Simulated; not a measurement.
# BSnH3O2: results and run times by method

BSnH3O2 (SMILES O[B](O)[SnH]) has 7 atoms, and is taken here as neutral and with spin multiplicity 1. A run at the r²SCAN-D4/def2-SVP level (83 basis functions) needed 1.3 s, on 2 threads of an Arm Neoverse V2. Every run below took under ten seconds.

Neighbour distances: B–Sn 2.38 Å, B–O 1.36 Å, Sn–H 1.79 Å, O–H 0.96 Å. Single points, run with an electronic-structure code. Each run used 2 threads of an Arm Neoverse V2.
- r²SCAN-D4 (def2-SVP, 83 functions; no search from other starts; core potential): 1.3 s; energy −391.30932 hartree
- HF (STO-3G, 45 functions): 0.32 s; energy −6137.12391 hartree

No cost ratio is given, since the runs differ in settings.

The r²SCAN-D4/def2-SVP run was launched with `dft run input.yaml --threads 2 --pin off --max-ram 4350MiB --events-out events.jsonl --progress --plain --runs-dir runs`.

Each time is the wall time of a single run on a shared host, where other jobs can slow it. The program was a development build of December 2026, and later builds may differ in speed. Unless noted, its times include a search for a lower state from other starts. The results hold for the settings shown, and need not be converged.
